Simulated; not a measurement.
# SnH4S3: results and run times by method

SnH4S3 (SMILES S[S][SnH2][SH]) has 8 atoms, and is taken here as neutral and with spin multiplicity 1. A run at the CCSD(T)/def2-SVP level (100 basis functions) finished in 7.2 s, on 2 threads of an Arm Neoverse V2. Every run below took under ten seconds.

Neighbour distances: Sn–S 2.42 to 2.44 Å, S–S 2.09 Å, Sn–H 1.71 Å, S–H 1.35 to 1.36 Å. Single points, run with an electronic-structure code. Settings: core potential. Each one ran with 2 threads of an Arm Neoverse V2.

| Method | Basis | Energy (hartree) | Correlation energy (hartree) | Wall time | Notes |
| --- | --- | --- | --- | --- | --- |
| MP2 | def2-TZVPP (232 functions) | −1409.20989 | −0.85868 | 6.6 s | 19 frozen orbitals |
| CCSD(T) | def2-SVP (100 functions) | −1408.50000 | −0.57983 | 7.2 s | 19 frozen orbitals |

No ratio is drawn from the two times, since the runs differ in settings.

Another geometry was used too. Neighbour distances: Sn–S 2.40 to 2.46 Å, S–S 2.03 Å, Sn–H 1.72 to 1.73 Å, S–H 1.33 to 1.34 Å. Single point, computed with an electronic-structure code. Settings: def2-SVP (100 functions); no search from other starts; core potential. r²SCAN-D4 took 1.8 s on 2 threads of an Arm Neoverse V2. Result: energy −1410.92961 hartree, HOMO–LUMO gap 4.12 eV.

The CCSD(T)/def2-SVP run was launched with `dft run input.yaml --threads 2 --pin off --max-ram 5220MiB --events-out events.jsonl --progress --plain --runs-dir runs`.

Times are wall-clock times, each measured once on a shared host, where other jobs can slow it. The times of the program are those of a development build of December 2026. Unless noted, its times include a search for a lower state from other starts. Results belong to these settings; their convergence is not shown here.
